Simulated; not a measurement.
# How long does PBE0 take for Cd5S6?

Cd5S6 has 11 atoms, and is taken here with a charge of −1 and with spin multiplicity 2. A run at the PBE0-D4/def2-SVP level (263 basis functions) finished in 43 s, on 4 threads of an Intel Xeon 6975P-C (Granite Rapids).

Neighbour distances: Cd–Cd 3.17 to 3.32 Å, Cd–S 2.36 to 2.41 Å, S–S 2.10 to 2.15 Å. Single points, computed with an electronic-structure code. Settings: def2-SVP (263 functions); unrestricted; no search from other starts; core potential. Each one ran with 4 threads of an Intel Xeon 6975P-C (Granite Rapids).

| Method | Energy (hartree) | Wall time | Notes |
| --- | --- | --- | --- |
| LDA | −3217.74965 | 4.5 s | started from an earlier run |
| PBE-D4 | −3226.38858 | 11 s | started from an earlier run |
| PBE0-D4 | −3226.50621 | 43 s |  |

No ratio to PBE-D4 is drawn for PBE0-D4, since the runs differ in settings. The highest filled level lies above zero in at least one run, where the extra charge is then held only by the finite basis.

The PBE0-D4 run was launched with `dft run in.yaml --threads 4 --pin off --events-out ev --progress --plain --max-ram 6963MiB`.

Each time is the wall time of a single run on a shared host, where other jobs can slow it. The times of the program are those of a development build of December 2026. Results belong to these settings; their convergence is not shown here.
